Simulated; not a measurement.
# How long does CCSD(T) take for BSiHCl6?

BSiHCl6 has 9 atoms, and is taken here as neutral and with spin multiplicity 1. A run at the CCSD(T)/def2-TZVPP level (339 basis functions) finished in 7.0 s, on one NVIDIA H100 GPU and 4 threads of an AMD EPYC 7R13 (Zen 3). Every run below took under ten seconds.

Neighbour distances: Si–Cl 2.01 to 2.42 Å, B–Cl 1.77 to 1.90 Å, Si–H 1.64 Å, B–H 1.32 Å. The geometry comes from a search for a transition state. Single points, computed with an electronic-structure code.

| Method | Basis | Energy (hartree) | Correlation energy (hartree) | HOMO–LUMO gap (eV) | Wall time | Hardware | Notes |
| --- | --- | --- | --- | --- | --- | --- | --- |
| LDA | def2-TZVPP (339 functions) | −3066.15737 | – | – | 1.9 s | 1 × NVIDIA H100 + 4 threads, AMD EPYC 7R13 (Zen 3) |  |
| PBE-D4 | def2-TZVPP (339 functions) | −3075.18913 | – | – | 1.5 s | 1 × NVIDIA H100 + 4 threads, AMD EPYC 7R13 (Zen 3) |  |
| B97M-V | def2-TZVPP (339 functions) | −3075.70953 | – | – | 2.8 s | 1 × NVIDIA H100 + 4 threads, AMD EPYC 7R13 (Zen 3) |  |
| r²SCAN-D4 | def2-TZVPP (339 functions) | −3076.27069 | – | – | 1.9 s | 1 × NVIDIA H100 + 4 threads, AMD EPYC 7R13 (Zen 3) |  |
| HF | STO-3G (69 functions) | −3038.20885 | – | – | 0.40 s | 4 threads, AMD EPYC 7R13 (Zen 3) |  |
| B3LYP-D4 | def2-TZVPP (339 functions) | −3076.60461 | – | – | 1.7 s | 1 × NVIDIA H100 + 4 threads, AMD EPYC 7R13 (Zen 3) |  |
| PBE0-D4 | def2-TZVPP (339 functions) | −3075.43820 | – | 6.26 | 2.2 s | 1 × NVIDIA H100 + 4 threads, AMD EPYC 7R13 (Zen 3) |  |
| ωB97M-V | def2-TZVPP (339 functions) | −3076.32853 | – | – | 2.6 s | 1 × NVIDIA H100 + 4 threads, AMD EPYC 7R13 (Zen 3) |  |
| B2PLYP | def2-TZVPP (339 functions) | −3075.55280 | – | – | 2.9 s | 1 × NVIDIA H100 + 4 threads, AMD EPYC 7R13 (Zen 3) | 36 frozen orbitals |
| MP2 | def2-QZVPP (577 functions) | −3073.10276 | −1.52098 | – | 3.4 s | 1 × NVIDIA H100 + 4 threads, AMD EPYC 7R13 (Zen 3) | 36 frozen orbitals |
| RPA@PBE | def2-TZVPP (339 functions) | −3073.63946 | −2.24708 | – | 3.3 s | 1 × NVIDIA H100 + 4 threads, AMD EPYC 7R13 (Zen 3) | 36 frozen orbitals |
| CCSD(T) | def2-TZVPP (339 functions) | −3073.03652 | −1.54026 | – | 7.0 s | 1 × NVIDIA H100 + 4 threads, AMD EPYC 7R13 (Zen 3) | 36 frozen orbitals |

No ratio to PBE-D4/def2-TZVPP is drawn for the higher levels, because of different settings or a GPU on a shared host.

The CCSD(T)/def2-TZVPP run was launched with `dft run in.yaml --threads 4 --pin off --events-out ev --progress --plain --max-ram 63488MiB --backend cuda --devices 0, --max-vram 37GiB`.

Times are wall-clock times, each measured once on a host shared with other jobs, which makes it rough. Other jobs may have used the GPU too. The program was a development build of December 2026, and later builds may differ in speed. Unless noted, its times include a search for a lower state from other starts. Results belong to these settings; their convergence is not shown here.
